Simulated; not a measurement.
# Timings for BSiH2OF2: PBE, CCSD(T) and more

BSiH2OF2 has 7 atoms, and is taken here as neutral and with spin multiplicity 2. A run at the CCSD(T)/def2-SVP level (84 basis functions) took 17 s, on 1 thread of an Intel Xeon Platinum 8375C (Ice Lake). Every run below took under a minute.

Neighbour distances: Si–O 1.68 Å, B–F 1.32 to 1.33 Å, B–O 1.34 Å, Si–H 1.50 Å. Single points, run with an electronic-structure code. Settings: def2-SVP (84 functions); unrestricted. Hardware for each run: 1 thread of an Intel Xeon Platinum 8375C (Ice Lake).

| Method | Energy (hartree) | Correlation energy (hartree) | Wall time | Notes |
| --- | --- | --- | --- | --- |
| PBE | −589.82647 | – | 2.3 s |  |
| r²SCAN | −590.12643 | – | 4.5 s |  |
| HF | −588.37650 | – | 0.95 s |  |
| B3LYP | −590.31205 | – | 3.0 s |  |
| ωB97M-V | −590.18511 | – | 11 s |  |
| MP2 | −589.07898 | −0.70248 | 1.2 s | 9 frozen orbitals |
| CCSD(T) | −589.11855 | −0.74205 | 17 s | 9 frozen orbitals |

No ratio to PBE is drawn for the higher levels, since the runs differ in settings. MP2 gives 95 % of the correlation energy of CCSD(T).

The CCSD(T) run was launched with `dft run input.yaml --threads 1 --pin off --max-ram 3480MiB --events-out events.jsonl --progress --plain --runs-dir runs`.

Each time is the wall time of a single run on a host shared with other jobs, which makes it rough. The program was a development build of December 2026, and later builds may differ in speed. Unless noted, its times include a search for a lower state from other starts. The results hold for the settings shown, and need not be converged.
